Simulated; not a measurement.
# Timings for CuGa2: PBE and r²SCAN

The system is a crystal of composition CuGa2. A relaxation of cell and atoms at the r²SCAN level (6 atoms, 10×10×10 k mesh) needed 4.4 min, on 1 thread of an Arm Neoverse V1. Every run below took under five minutes.

Starting cell: 6 atoms, space group I4/mcm, edges of 4.924 Å, angles of 104.4°, 104.4° and 120.1°, 14.92 Å³ per atom. Relaxation of cell and atoms, computed with an electronic-structure code. Settings: plane waves to 500 eV with PAW; a 10×10×10 k mesh; no spin polarisation. r²SCAN took 4.4 min on 1 thread of an Arm Neoverse V1. Result: relaxed volume 14.92 Å³/atom, no gap.

Starting cell: 6 atoms, space group I4/mcm, edges of 5.003 Å, angles of 106.3°, 106.3° and 116°, 15.91 Å³ per atom. Relaxation of cell and atoms, computed with an electronic-structure code. Settings: plane waves to 420 eV with PAW; an 8×8×8 k mesh; no spin polarisation. PBE took 2.3 min on 1 thread of an Arm Neoverse V1. Result: relaxed volume 15.68 Å³/atom, no gap.

The r²SCAN run was launched with `dft run input.yaml --threads 1 --pin off --max-ram 2560MiB --backend cpu --events-out ev --progress --plain --runs-dir out`.

Times are wall-clock times, each measured once on a host shared with other jobs, which makes it rough. The times of the program are those of a development build of December 2026. The results hold for the settings shown, and need not be converged.
